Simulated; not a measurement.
B2SiNH3 at 2 levels of theory: results, times and hardware

B2SiNH3 (SMILES B[Si]1=NB1) has 7 atoms, and is taken here as neutral and with spin multiplicity 1. A run at the r²SCAN-D4/def2-SVP level (75 basis functions) took 2.1 s, on 1 thread of an Arm Neoverse V1. Every run below took under ten seconds.

Neighbour distances: Si–N 1.74 Å, B–Si 1.86 to 1.95 Å, B–N 1.35 Å, B–H 1.15 to 1.17 Å. Single points, computed with an electronic-structure code. Each one ran with 1 thread of an Arm Neoverse V1.

Method     Basis                    Energy (hartree)  Wall time  Notes
r²SCAN-D4  def2-SVP (75 functions)  −395.39365        2.1 s      no search from other starts
HF         STO-3G (27 functions)    −389.71558        0.16 s

No ratio is drawn from the two times, since the runs differ in settings.

The r²SCAN-D4/def2-SVP run was launched with:
    dft run input.yaml --threads 1 --pin off --max-ram 2610MiB --events-out events.jsonl --progress --plain --runs-dir runs

Each time is the wall time of a single run on a shared host, where other jobs can slow it. The program was a development build of December 2026, and later builds may differ in speed. Unless noted, its times include a search for a lower state from other starts. Results belong to these settings; their convergence is not shown here.
